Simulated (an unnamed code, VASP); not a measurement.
# How long does HSE06 take for AlBSb2?

The system is a crystal of composition AlBSb2. A run at the HSE06 level (8 atoms, 4×4×2 k mesh) finished in 3.3 min in the unnamed code, on 4 threads of an Arm Neoverse V1.

Cell: 8 atoms, space group Cm, edges of 6.943, 6.943 and 7.127 Å, angles of 99°, 99° and 33.5°, 23.40 Å³ per atom. Single points with forces, stress and bands on a path, computed with the unnamed code. Settings: no spin polarisation. Hardware for each run: 4 threads of an Arm Neoverse V1.

| Method | Basis | k mesh | Gap (eV) | Pressure (GPa) | Largest force (eV/Å) | Wall time |
| --- | --- | --- | --- | --- | --- | --- |
| PBE | PAW, 420 eV | 6×6×4 | 0.21 | 1.1 | 0.114 | 22 s |
| r²SCAN | PAW, 500 eV | 6×6×4 | 0.37 | 0.0 | 0.001 | 28 s |
| HSE06 | PAW, 420 eV | 4×4×2 | 0.78 | −0.8 | 0.109 | 3.3 min |
| PBE0 | PAW, 420 eV | 4×4×2 | 1.43 | −0.9 | 0.103 | 3.4 min |

No ratio to PBE is drawn for r²SCAN, HSE06 or PBE0, since the runs differ in settings.

Starting cell: 8 atoms, space group Cm, edges of 6.976, 6.976 and 7.170 Å, angles of 99°, 99° and 33.5°, 23.77 Å³ per atom. Relaxation of cell and atoms, computed with VASP 6.6.1. Settings: plane waves to 550 eV with PAW (Al, B, Sb); a 6×6×4 k mesh; no spin polarisation; r²SCAN. Result: relaxed volume 23.48 Å³/atom, gap 0.36 eV.

The HSE06 run was launched with `dft run input.yaml --threads 4 --pin off --max-ram 6451MiB --backend cpu --events-out ev --progress --plain --runs-dir out`.

Each time is the wall time of a single run on a host shared with other jobs, which makes it rough. The times of the unnamed code are those of a development build of December 2026. Gaps are read on the k mesh, which can miss the band edges. The results hold for the settings shown, and need not be converged.
